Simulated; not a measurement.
# Timings for ZnCl2: PBE, HSE06 and more

The system is a crystal of composition ZnCl2. A run at the HSE06 level (6 atoms, 4×4×4 k mesh) took 5.1 min, on 1 thread of an Arm Neoverse V1. Every run below took under ten minutes.

Cell: 6 atoms, space group Fd-3m, edges of 7.454 Å, angles of 60°, 48.82 Å³ per atom. Single points, run with an electronic-structure code. Settings: a 4×4×4 k mesh; no spin polarisation. Hardware for each run: 1 thread of an Arm Neoverse V1.
- PBE (plane waves to 420 eV with PAW; started from an earlier run; also analysis of states): 16 s; gap 2.65 eV
- r²SCAN (plane waves to 500 eV with PAW; started from an earlier run; also analysis of states): 31 s; gap 3.38 eV
- HSE06 (plane waves to 420 eV with PAW; also forces, stress, DOS, populations and fields on a grid): 5.1 min; gap 4.31 eV, pressure −0.2 GPa

No ratio to PBE is drawn for r²SCAN or HSE06, since the runs differ in settings. From PBE to HSE06 the gap goes from 2.65 to 4.31 eV.

The HSE06 run was launched with `dft run input.yaml --threads 1 --pin off --max-ram 2560MiB --backend cpu --events-out ev --progress --plain --runs-dir out`.

Each time is the wall time of a single run on a host shared with other jobs, which makes it rough. The times of the program are those of a development build of December 2026. Gaps are read on the k mesh, which can miss the band edges. The results hold for the settings shown, and need not be converged.
